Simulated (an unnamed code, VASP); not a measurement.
# SmI2: results and run times by method

The system is a crystal of composition SmI2. A run at the r²SCAN+U level (3 atoms, 5×5×5 k mesh) finished in 77 min in VASP, with 1 MPI rank on an AMD EPYC 9R14 (Zen 4).

Starting cell: 3 atoms, space group R-3m, edges of 8.200 Å, angles of 29.6°, 39.78 Å³ per atom. Relaxation of cell and atoms, run with the unnamed code. Settings: plane waves to 690 eV with PAW (another set); a 12×12×12 k mesh; no spin polarisation; PBE. Result: relaxed volume 41.39 Å³/atom, no gap.

Another cell: 3 atoms, space group R-3m, edges of 8.012 Å, angles of 36°, 52.97 Å³ per atom. Single point with forces, stress, populations and fields on a grid, computed with VASP 6.6.1. Settings: plane waves to 800 eV with PAW (I, Sm); a 5×5×5 k mesh; spin-polarised. r²SCAN+U (U = 3 eV on Sm) took 77 min with 1 MPI rank on an AMD EPYC 9R14 (Zen 4). Result: gap 1.63 eV, pressure −1.5 GPa, largest force 0.314 eV/Å, net moment 6.00 μB.

The time of r²SCAN+U includes a first step with PBE, which took 19 min.

Each step of the r²SCAN+U run was launched with `mpirun -np 1 vasp_std > vasp.out`.

Each time is the wall time of a single run on a shared host, where other jobs can slow it. The unnamed code was a development build of December 2026. Gaps are read on the k mesh, which can miss the band edges. Some runs may not have reached the lowest state. Results belong to these settings; their convergence is not shown here.
